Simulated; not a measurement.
# Timings for V2Al: PBEsol and r²SCAN

The system is a crystal of composition V2Al. A relaxation of cell and atoms at the r²SCAN level (6 atoms, 12×12×8 k mesh) finished in 3.7 min, on 2 threads of an Arm Neoverse V1.

Starting cell: 6 atoms, space group P6_3/mmc, edges of 4.373, 4.373 and 5.173 Å, angles of 90°, 90° and 120°, 14.28 Å³ per atom. Relaxation of cell and atoms, computed with an electronic-structure code. Further output: populations. Settings: plane waves to 500 eV with PAW; a 12×12×8 k mesh; spin-polarised. r²SCAN took 3.7 min on 2 threads of an Arm Neoverse V1. Result: relaxed volume 14.26 Å³/atom, no gap, net moment 0.84 μB.

Starting cell: 6 atoms, space group P6_3/mmc, edges of 4.320, 4.320 and 5.043 Å, angles of 90°, 90° and 120°, 13.59 Å³ per atom. Relaxation of cell and atoms, run with an electronic-structure code. Further output: fields on a grid. Settings: plane waves to 420 eV with PAW; a 12×12×8 k mesh; no spin polarisation. PBEsol took 29 s on 2 threads of an Arm Neoverse V1. Result: relaxed volume 13.59 Å³/atom, no gap.

The r²SCAN run was launched with `dft run input.yaml --threads 2 --pin off --max-ram 5120MiB --backend cpu --events-out ev --progress --plain --runs-dir out`.

Times are wall-clock times, each measured once on a host shared with other jobs, which makes it rough. The program was a development build of December 2026, and later builds may differ in speed. With spin, its times can include a search for a lower state. Some runs may not have reached the lowest state. Results belong to these settings; their convergence is not shown here.
